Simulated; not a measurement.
# What PBE and MP2 cost for BSiH3O2F

BSiH3O2F has 8 atoms, and is taken here as neutral and with spin multiplicity 2. A run at the MP2/def2-SVP level (89 basis functions) needed 1.4 s, on 1 thread of an Intel Xeon 6975P-C (Granite Rapids). Every run below took under ten seconds.

Neighbour distances include: Si–O 1.68 Å, B–Si 2.00 Å, B–F 1.35 Å, B–O 1.35 Å. Single points, computed with an electronic-structure code. Settings: def2-SVP (89 functions); unrestricted. Each one ran with 1 thread of an Intel Xeon 6975P-C (Granite Rapids).

| Method | Energy (hartree) | Correlation energy (hartree) | Wall time | Notes |
| --- | --- | --- | --- | --- |
| PBE | −565.79115 | – | 1.8 s |  |
| HF | −564.33028 | – | 1.5 s |  |
| B3LYP | −566.25468 | – | 2.5 s |  |
| MP2 | −565.04404 | −0.71375 | 1.4 s | 9 frozen orbitals |

No ratio to PBE is drawn for B3LYP or MP2, because of searches for a lower state.

The MP2 run was launched with `dft run job.yaml --threads 1 --pin off --max-ram 3480MiB --events-out events.jsonl --progress --plain --runs-dir runs`.

Each time is the wall time of a single run on a host shared with other jobs, which makes it rough. The program was a development build of December 2026, and later builds may differ in speed. Unless noted, its times include a search for a lower state from other starts. Results belong to these settings; their convergence is not shown here.
